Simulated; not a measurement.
# Timings for C4H7BGeN2: r²SCAN, CCSD(T) and more

C4H7BGeN2 (SMILES Bc1cn[c]([GeH3])cn1) has 15 atoms, and is taken here as neutral and with spin multiplicity 1. A run at the CCSD(T)/def2-SVP level (165 basis functions) needed 3.0 min, on 2 threads of an Arm Neoverse V1.

Neighbour distances include: Ge–C 1.98 Å, C–N 1.33 to 1.36 Å, C–C 1.41 Å, B–C 1.56 Å. Single points, computed with an electronic-structure code. Each one ran with 2 threads of an Arm Neoverse V1.
- MP2 (def2-TZVPP, 363 functions; 16 frozen orbitals): 38 s; energy −2365.92638 hartree, correlation energy −1.37115 hartree
- CCSD(T) (def2-SVP, 165 functions; 16 frozen orbitals): 3.0 min; energy −2365.20761 hartree, correlation energy −1.23696 hartree

No cost ratio is given, since the runs differ in settings.

Another geometry was used too. Neighbour distances include: Ge–C 1.95 Å, C–N 1.31 to 1.35 Å, C–C 1.40 Å, B–C 1.56 Å. Single point, run with an electronic-structure code. Settings: def2-SVP (165 functions); no search from other starts. r²SCAN-D4 took 6.0 s on 2 threads of an Arm Neoverse V1. Result: energy −2367.28612 hartree, HOMO–LUMO gap 2.34 eV.

The CCSD(T)/def2-SVP run was launched with `dft run input.yaml --threads 2 --pin off --max-ram 5220MiB --events-out events.jsonl --progress --plain --runs-dir runs`.

Each time is the wall time of a single run on a host shared with other jobs, which makes it rough. The program was a development build of December 2026, and later builds may differ in speed. Unless noted, its times include a search for a lower state from other starts. The results hold for the settings shown, and need not be converged.
